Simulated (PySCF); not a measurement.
Timings for C5H6FNO2: KT2 and PBE0

C5H6FNO2 (SMILES CC1(C#N)COC(F)O1) has 15 atoms, and is taken here as neutral and with spin multiplicity 1. An NMR calculation at the PBE0/pcSseg-1 level (183 basis functions) took 20 s in PySCF, on 1 thread of an Intel Xeon 6975P-C (Granite Rapids).

Neighbour distances include: C–F 1.39 Å, C–O 1.36 to 1.44 Å, C–N 1.14 Å, C–C 1.46 to 1.56 Å. NMR calculations, computed with PySCF 2.14.0 (with in-house routines). Settings: pcSseg-1 (183 functions); density fitting. Each one ran with 1 thread of an Intel Xeon 6975P-C (Granite Rapids).

Method  Mean C shielding (ppm)  Mean H shielding (ppm)  HOMO–LUMO gap (eV)  Wall time  Notes
KT2     101.8                   28.21                   6.28                26 s
PBE0    101.4                   28.33                   8.99                20 s       also field gradients

No ratio is drawn from the two times, since the runs differ in settings.

Each time is the wall time of a single run on a shared host, where other jobs can slow it. The results hold for the settings shown, and need not be converged.
